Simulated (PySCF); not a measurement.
How long does PBE0 take for CH10B2P2S?

CH10B2P2S (SMILES CS[BH-]1[PH2+][BH2-][PH2+]1) has 16 atoms, and is taken here as neutral and with spin multiplicity 1. A TDDFT calculation at the PBE0/def2-SVPD level (215 basis functions) needed 32 s in PySCF, on 1 thread of an Arm Neoverse V1. Every run below took under a minute.

Neighbour distances include: C–S 1.82 Å, B–S 1.90 Å, B–P 1.95 to 1.98 Å, P–H 1.39 Å. TDDFT calculation with polarisability, run with PySCF 2.14.0 (with in-house routines). Settings: def2-SVPD (215 functions); density fitting. PBE0 (6 singlets and 2 triplets) took 32 s on 1 thread of an Arm Neoverse V1. Result: lowest singlet excitation 4.31 eV, HOMO–LUMO gap 5.39 eV.

Neighbour distances include: C–S 1.82 Å, B–S 1.90 Å, B–P 1.95 to 1.98 Å, P–H 1.39 Å. NMR calculation, computed with PySCF 2.14.0 (with in-house routines). Settings: pcSseg-1 (173 functions); density fitting. PBE took 44 s on 1 thread of an Arm Neoverse N1. Result: mean C shielding 161.1 ppm, mean H shielding 28.59 ppm, HOMO–LUMO gap 3.44 eV.

Each time is the wall time of a single run on a host shared with other jobs, which makes it rough. The results hold for the settings shown, and need not be converged.
